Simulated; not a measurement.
The cost of calculations on HfAu

The system is a crystal of composition HfAu. A relaxation of cell and atoms at the r²SCAN level (4 atoms, 6×6×4 k mesh) needed 3.4 min, on 1 thread of a virtual AMD Turin (Zen 5).

Starting cell: 4 atoms, space group P6_3/mmc, edges of 3.906, 3.906 and 5.580 Å, angles of 90°, 90° and 120°, 18.43 Å³ per atom. Relaxations of cell and atoms, computed with an electronic-structure code. Settings: a 6×6×4 k mesh; no spin polarisation.

Method  Basis        Relaxed volume (Å³/atom)  Gap (eV)  Wall time  Hardware
PBE     PAW, 420 eV  21.29                     none      98 s       1 thread, Arm Neoverse V2
r²SCAN  PAW, 500 eV  20.90                     none      3.4 min    1 thread, virtual AMD Turin (Zen 5)

No ratio is drawn from the two times, since the runs differ in hardware and settings.

The r²SCAN run was launched with:
    dft run input.yaml --threads 1 --pin off --max-ram 3072MiB --backend cpu --events-out ev --progress --plain --runs-dir out

Times are wall-clock times, each measured once on a shared host, where other jobs can slow it. The program was a development build of December 2026, and later builds may differ in speed. The results hold for the settings shown, and need not be converged.
